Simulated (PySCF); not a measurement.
# C7H10O: results and run times by method

C7H10O (SMILES CC#CC(=CC)OC) has 18 atoms, and is taken here as neutral and with spin multiplicity 1. An NMR calculation at the PBE0/pcSseg-1 level (186 basis functions) took 14 s in PySCF, on 1 thread of an AMD EPYC 9R45 (Zen 5). Every run below took under a minute.

Neighbour distances: C–O 1.38 to 1.40 Å, C–C 1.20 to 1.49 Å, C–H 1.08 to 1.10 Å. NMR calculations with field gradients, run with PySCF 2.14.0 (with in-house routines). Settings: density fitting. Each run used 1 thread of an AMD EPYC 9R45 (Zen 5).

| Method | Basis | Mean C shielding (ppm) | Mean H shielding (ppm) | HOMO–LUMO gap (eV) | Wall time | Notes |
| --- | --- | --- | --- | --- | --- | --- |
| BP86 | 3-21G (92 functions) | 140.1 | 30.13 | 3.75 | 5.6 s | also a triplet excitation |
| HCTH407 | pcSseg-0 (92 functions) | 114.1 | 30.27 | 3.80 | 13 s | also a triplet excitation and fields on a grid |
| PBE0 | pcSseg-1 (186 functions) | 111.5 | 28.76 | 5.67 | 14 s |  |

No ratio to BP86/3-21G is drawn for PBE0/pcSseg-1, since the runs differ in settings.

Each time is the wall time of a single run on a shared host, where other jobs can slow it. The results hold for the settings shown, and need not be converged.
